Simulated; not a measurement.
# How long does PBE0 take for C2AuNO?

C2AuNO has 5 atoms, and is taken here with a charge of +1 and with spin multiplicity 2. A run at the PBE0-D4/def2-TZVP level (164 basis functions) finished in 6.5 s, on 4 threads of an AMD EPYC 7B13 (Zen 3), building on an earlier run. Every run below took under a minute.

Neighbour distances: Au–C 1.94 to 1.98 Å, C–O 1.15 Å, C–N 1.18 Å. Single points, computed with an electronic-structure code. Settings: def2-TZVP (164 functions); unrestricted; no search from other starts; core potential; started from an earlier run. Each run used 4 threads of an AMD EPYC 7B13 (Zen 3).

| Method | Energy (hartree) | Wall time |
| --- | --- | --- |
| PBE-D4 | −341.44725 | 5.5 s |
| r²SCAN-D4 | −341.57384 | 22 s |
| PBE0-D4 | −341.37562 | 6.5 s |

No ratio to PBE-D4 is drawn for r²SCAN-D4 or PBE0-D4, because of a start from an earlier run.

The PBE0-D4 run was launched with `dft run in.yaml --threads 4 --pin off --events-out ev --progress --plain --max-ram 3916MiB`.

Each time is the wall time of a single run on a shared host, where other jobs can slow it. The times of the program are those of a development build of December 2026. Results belong to these settings; their convergence is not shown here.
